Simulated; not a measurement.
# TaCu2 at 2 levels of theory: results, times and hardware

The system is a crystal of composition TaCu2. A run at the r²SCAN level (3 atoms, 18×18×18 k mesh) finished in 34 s, on 1 thread of an Intel Xeon 6975P-C (Granite Rapids).

Starting cell: 3 atoms, space group I4/mmm, edges of 5.798 Å, angles of 152.2°, 152.2° and 39.7°, 14.11 Å³ per atom. Relaxation of cell and atoms, run with an electronic-structure code. Settings: plane waves to 420 eV with PAW; a 24×24×24 k mesh; no spin polarisation. PBE took 3.2 min on 1 thread of an Intel Xeon 6975P-C (Granite Rapids). Result: relaxed volume 14.13 Å³/atom, no gap.

Another cell: 3 atoms, space group I4/mmm, edges of 5.811 Å, angles of 152.3°, 152.3° and 39.6°, 14.11 Å³ per atom. Single point with forces and stress, run with an electronic-structure code. Settings: plane waves to 500 eV with PAW; an 18×18×18 k mesh; no spin polarisation. r²SCAN took 34 s on 1 thread of an Intel Xeon 6975P-C (Granite Rapids). Result: no gap, pressure −4.9 GPa, largest force 0.067 eV/Å.

The r²SCAN run was launched with `dft run input.yaml --threads 1 --pin off --max-ram 2560MiB --backend cpu --events-out ev --progress --plain --runs-dir out`.

Times are wall-clock times, each measured once on a shared host, where other jobs can slow it. The program was a development build of December 2026, and later builds may differ in speed. Results belong to these settings; their convergence is not shown here.
